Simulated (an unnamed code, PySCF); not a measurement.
# Timings for C7H6N2: LDA, CCSD(T) and more

C7H6N2 (SMILES c1ccc2[nH]ncc2c1) has 15 atoms, and is taken here as neutral and with spin multiplicity 1. A run at the CCSD(T)/def2-TZVPP level (363 basis functions) needed 17 s in the unnamed code, on one NVIDIA H100 GPU and 2 threads of an AMD EPYC 7R13 (Zen 3).

Neighbour distances include: N–N 1.34 Å, C–N 1.31 to 1.36 Å, C–C 1.38 to 1.42 Å, N–H 1.00 Å. Single points, computed with the unnamed code. Each run used one NVIDIA H100 GPU and 2 threads of an AMD EPYC 7R13 (Zen 3).

| Method | Basis | Energy (hartree) | Correlation energy (hartree) | HOMO–LUMO gap (eV) | Dipole (D) | Wall time | Notes |
| --- | --- | --- | --- | --- | --- | --- | --- |
| LDA | def2-TZVPP (363 functions) | −376.65146 | – | 3.79 | – | 14 s |  |
| BLYP-D4 | def2-TZVPP (363 functions) | −379.88679 | – | 3.80 | – | 13 s |  |
| B97M-V | def2-TZVPP (363 functions) | −379.99095 | – | 4.15 | – | 18 s |  |
| r²SCAN-D4 | def2-TZVPP (363 functions) | −379.78092 | – | 4.09 | 1.71 | 16 s | also forces |
| CAM-B3LYP-D4 | def2-TZVPP (363 functions) | −379.80133 | – | 7.83 | – | 11 s |  |
| HSE06-D4 | def2-TZVPP (363 functions) | −379.53798 | – | 4.85 | – | 12 s |  |
| PBE0-D4 | def2-TZVPP (363 functions) | −379.55912 | – | 5.61 | – | 19 s |  |
| PBE-QIDH | def2-TZVPP (363 functions) | −379.47744 | – | – | – | 7.5 s | 9 frozen orbitals |
| MP2 | def2-QZVPP (693 functions) | −379.19218 | −1.59243 | – | – | 14 s | 9 frozen orbitals |
| RPA@PBE | def2-TZVPP (363 functions) | −379.81591 | −2.31027 | – | – | 13 s | 9 frozen orbitals |
| CCSD(T) | def2-TZVPP (363 functions) | −379.17428 | −1.59024 | – | – | 17 s | 9 frozen orbitals |

No ratio to LDA/def2-TZVPP is drawn for the higher levels, because of different settings or a GPU on a shared host. A busy host probably lengthened several of these runs.

Neighbour distances include: N–N 1.34 Å, C–N 1.31 to 1.36 Å, C–C 1.38 to 1.42 Å, N–H 1.00 Å. NMR calculations, run with PySCF 2.14.0 (with in-house routines). Settings: pcSseg-2 (408 functions); density fitting. Each run used 2 threads of an Intel Xeon at 2.5 GHz.

| Method | Mean C shielding (ppm) | Mean H shielding (ppm) | HOMO–LUMO gap (eV) |
| --- | --- | --- | --- |
| KT3 | 61.0 | 23.74 | 3.85 |
| B97-2 | 54.3 | 23.56 | 5.33 |

The CCSD(T)/def2-TZVPP run was launched with `dft run in.yaml --threads 2 --pin off --events-out ev --progress --plain --max-ram 32768MiB --backend cuda --devices 0, --max-vram 18GiB`.

Times are wall-clock times, each measured once on a host shared with other jobs, which makes it rough. Other jobs may have used the GPU too. The times of the unnamed code are those of a development build of December 2026. Unless noted, its times include a search for a lower state from other starts. The results hold for the settings shown, and need not be converged.
